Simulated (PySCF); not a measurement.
How long does PBE0 take for C5H5FN2?

C5H5FN2 (SMILES N#CC1=C(F)CNC1) has 13 atoms, and is taken here as neutral and with spin multiplicity 1. An NMR calculation at the PBE0/pcSseg-1 level (161 basis functions) finished in 17 s in PySCF, on 1 thread of an Arm Neoverse V1. Every run below took under a minute.

Neighbour distances include: C–F 1.33 Å, C–N 1.15 to 1.46 Å, C–C 1.34 to 1.52 Å, N–H 1.01 Å. NMR calculations, computed with PySCF 2.14.0 (with in-house routines). Settings: pcSseg-1 (161 functions); density fitting. Each one ran with 1 thread of an Arm Neoverse V1.

Method  Mean C shielding (ppm)  Mean H shielding (ppm)  HOMO–LUMO gap (eV)  Wall time  Notes
PW91    78.5                    28.17                   3.73                18 s
PBE0    84.5                    28.31                   6.14                17 s       also field gradients

No cost ratio is given, since the runs differ in settings.

Each time is the wall time of a single run on a host shared with other jobs, which makes it rough. Results belong to these settings; their convergence is not shown here.
